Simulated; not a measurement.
# Timings for Be3H12O3: PBE and PBE0

Be3H12O3 has 18 atoms, and is taken here as neutral and with spin multiplicity 3, which need not be its ground state. A run at the PBE0-D4/def2-TZVP level (222 basis functions) needed 19 s, on 4 threads of an Intel Xeon Platinum 8488C (Sapphire Rapids).

Neighbour distances: Be–O 1.89 Å, O–H 0.98 Å, Be–H 1.38 Å. Single points, computed with an electronic-structure code. Settings: def2-TZVP (222 functions); unrestricted; no search from other starts. Hardware for each run: 4 threads of an Intel Xeon Platinum 8488C (Sapphire Rapids).

| Method | Energy (hartree) | Wall time | Notes |
| --- | --- | --- | --- |
| PBE-D4 | −276.67108 | 4.9 s | started from an earlier run |
| PBE0-D4 | −276.66848 | 19 s |  |

No ratio is drawn from the two times, since the runs differ in settings.

The PBE0-D4 run was launched with `dft run in.yaml --threads 4 --pin off --events-out ev --progress --plain --max-ram 4787MiB`.

Times are wall-clock times, each measured once on a host shared with other jobs, which makes it rough. The times of the program are those of a development build of December 2026. The results hold for the settings shown, and need not be converged.
